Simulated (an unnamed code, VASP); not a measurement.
# SnI2 at 5 levels of theory: results, times and hardware

The system is a crystal of composition SnI2. A run at the G₀W₀@PBE level (3 atoms, 4×4×4 k mesh) finished in 26 min in the unnamed code, on 2 threads of an Arm Neoverse V1.

Cell: 3 atoms, space group R3m, edges of 7.838 Å, angles of 31.9°, 39.92 Å³ per atom. Single points, run with the unnamed code. Settings: no spin polarisation.

| Method | Basis | k mesh | Gap (eV) | Pressure (GPa) | Largest force (eV/Å) | Wall time | Hardware | Notes |
| --- | --- | --- | --- | --- | --- | --- | --- | --- |
| PBE | PAW, 420 eV | 6×6×6 | 1.73 | 1.3 | 0.018 | 8.8 s | 4 threads, Arm Neoverse N1 | also forces, stress and fields on a grid |
| r²SCAN | PAW, 500 eV | 6×6×6 | 1.85 | 0.7 | 0.018 | 18 s | 4 threads, Arm Neoverse N1 | also forces, stress and fields on a grid |
| HSE06 | PAW, 420 eV | 4×4×4 | 2.27 | 0.7 | 0.129 | 3.0 min | 4 threads, Arm Neoverse N1 | also forces, stress, bands on a path and fields on a grid |
| G₀W₀@PBE | PAW, 420 eV | 4×4×4 | 2.44 | – | – | 26 min | 2 threads, Arm Neoverse V1 | 450 empty bands; screening to 140 eV; contour deformation |

No ratio to PBE is drawn for r²SCAN, HSE06 or G₀W₀@PBE, since the runs differ in hardware or settings. The 2.44 eV of G₀W₀@PBE is a quasiparticle gap; its starting point has 1.75 eV.

The cell is the same as above. Single points, computed with VASP 6.6.1. Settings: a 4×4×4 k mesh; no spin polarisation.

| Method | Basis | Gap (eV) | Pressure (GPa) | Largest force (eV/Å) | Hardware | Notes |
| --- | --- | --- | --- | --- | --- | --- |
| PBE | PAW (I, Sn_d), 500 eV | 1.75 | 1.3 | 0.003 | 1 MPI rank, AMD EPYC (Zen 5) | also forces and stress |
| r²SCAN | PAW (I, Sn_d), 550 eV | 1.92 | 0.7 | 0.033 | 1 MPI rank, Intel Xeon | also forces and stress |
| G₀W₀@PBE | PAW (I_GW, Sn_d_GW), 500 eV | 2.33 | – | – | 1 MPI rank, AMD EPYC (Zen 5) | 208 bands; screening to 80 eV; PRECFOCK = Fast |

The 2.33 eV of G₀W₀@PBE is a quasiparticle gap; its starting point has 1.75 eV.

Starting cell: 3 atoms, space group R3m, edges of 7.811 Å, angles of 31.9°, 39.42 Å³ per atom. Relaxation of cell and atoms, computed with VASP 6.6.1. Settings: plane waves to 550 eV with PAW (I, Sn_d); a 6×6×6 k mesh; no spin polarisation; r²SCAN+rVV10 with 1 MPI rank on an AMD EPYC (Zen 5). Result: relaxed volume 40.18 Å³/atom, gap 1.84 eV.

The G₀W₀@PBE (unnamed code) run was launched with `dft run input.yaml --threads 2 --pin off --max-ram 3686MiB --backend cpu --events-out ev --progress --plain --runs-dir out`.

Times are wall-clock times, each measured once on a shared host, where other jobs can slow it. The times of the unnamed code are those of a development build of December 2026. Gaps are read on the k mesh, which can miss the band edges. Results belong to these settings; their convergence is not shown here.
